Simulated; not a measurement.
What PBE and HSE06 cost for Hf8CO14

The system is a supercell of composition Hf8CO14. A run at the HSE06 level (23 atoms, 1×1×1 shifted k mesh) took 10 s, on one NVIDIA H100 GPU and 2 threads of an AMD EPYC 7R13 (Zen 3), building on an earlier run. Every run below took under a minute.

Cell: 23 atoms, edges of 7.471, 6.784 and 7.336 Å, angles of 63.8°, 65.7° and 61.7°, 12.35 Å³ per atom. Single points with forces, run with an electronic-structure code. Settings: a 1×1×1 shifted k mesh; no spin polarisation. Hardware for each run: one NVIDIA H100 GPU and 2 threads of an AMD EPYC 7R13 (Zen 3).

Method  Basis                         Gap (eV)  Largest force (eV/Å)  Wall time  Notes
PBE     PAW (an earlier set), 550 eV  1.81      0.032                 2.6 s
r²SCAN  PAW (an earlier set), 500 eV  2.05      0.271                 3.2 s
HSE06   PAW (an earlier set), 420 eV  2.80      0.383                 10 s       started from an earlier run; also populations and analysis of states

No ratio to PBE is drawn for r²SCAN or HSE06, since the runs differ in settings. At one k point in this cell, the results of HSE06 may be off.

Times are wall-clock times, each measured once on a host shared with other jobs, which makes it rough. Other jobs may have used the GPU too. The times of the program are those of a development build of December 2026. Gaps lie between the cell's highest filled and lowest empty level on the k mesh. The 1×1×1 mesh is coarse, and a denser one would cost more. The results hold for the settings shown, and need not be converged.
